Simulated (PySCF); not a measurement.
# CH2ClF3Si at 5 levels of theory: results, times and hardware

CH2ClF3Si (SMILES F[SiH2]C(F)(F)Cl) has 8 atoms, and is taken here as neutral and with spin multiplicity 1. An NMR calculation at the B3LYP/pcSseg-2 level (258 basis functions) took 29 s in PySCF, on 1 thread of an Arm Neoverse V1. Every run below took under a minute.

Neighbour distances include: Si–F 1.62 Å, C–Cl 1.78 Å, Si–C 1.92 Å, C–F 1.34 to 1.35 Å. NMR calculations, run with PySCF 2.14.0 (with in-house routines). Settings: pcSseg-2 (258 functions); density fitting. Hardware for each run: 1 thread of an Arm Neoverse V1.
- B97-D: 35 s; mean C shielding 35.9 ppm, mean H shielding 26.38 ppm, HOMO–LUMO gap 6.33 eV
- PBE: 34 s; mean C shielding 33.1 ppm, mean H shielding 25.95 ppm, HOMO–LUMO gap 6.14 eV
- B3LYP: 29 s; mean C shielding 36.6 ppm, mean H shielding 26.40 ppm, HOMO–LUMO gap 8.02 eV
- PBE0: 28 s; mean C shielding 44.7 ppm, mean H shielding 26.19 ppm, HOMO–LUMO gap 8.47 eV
- WP04: 29 s; mean C shielding 25.0 ppm, mean H shielding 27.18 ppm, HOMO–LUMO gap 7.82 eV

With matching settings and hardware, PBE0 took about 0.83 times as long as PBE. A ratio under one can come from fewer iterations or a quieter host.

Times are wall-clock times, each measured once on a shared host, where other jobs can slow it. The results hold for the settings shown, and need not be converged.
